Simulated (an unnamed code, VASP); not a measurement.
# LiUN2: results and run times by method

The system is a crystal of composition LiUN2.

Cell: 8 atoms, space group I4_1/amd, edges of 6.335 Å, angles of 139.4°, 139.4° and 58.7°, 13.31 Å³ per atom. Single points with forces and stress, computed with VASP 6.6.1.

| Method | Basis | k mesh | Gap (eV) | Pressure (GPa) | Largest force (eV/Å) | Net moment (μB) | Wall time | Hardware | Notes |
| --- | --- | --- | --- | --- | --- | --- | --- | --- | --- |
| LDA | PAW (Li_sv, N, U), 1000 eV | 9×9×9 | none | −8.7 | 0.155 | 2.00 | 5.4 min | 1 × NVIDIA H100 + 1 MPI rank, AMD EPYC 7R13 (Zen 3) | spin-polarised; also populations |
| PBE+U | PAW (Li_sv, N, U), 750 eV | 4×4×5 | none | 4.3 | 0.697 | – | 21 min | 1 MPI rank, Intel Xeon Platinum 8375C (Ice Lake) | U = 6 eV on U; no spin polarisation; symmetry off; also fields on a grid |

No cost ratio is given, since the runs differ in hardware and settings. A busy host probably lengthened the run of LDA.

Another cell: 8 atoms, space group I4_1/amd, edges of 4.425, 4.425 and 6.384 Å, angles of 69.7°, 69.7° and 90°, 13.62 Å³ per atom. Single point with forces and stress, computed with the unnamed code. Settings: plane waves to 500 eV with PAW; a 5×5×5 k mesh; no spin polarisation; r²SCAN. Result: no gap, pressure −6.4 GPa, largest force 0.188 eV/Å.

The r²SCAN run was launched with `dft run input.yaml --threads 1 --pin off --max-ram 2560MiB --backend cpu --events-out ev --progress --plain --runs-dir out`.

Each time is the wall time of a single run on a host shared with other jobs, which makes it rough. Other jobs may have used the GPU too. The unnamed code was a development build of December 2026. Some runs may not have reached the lowest state. The results hold for the settings shown, and need not be converged.
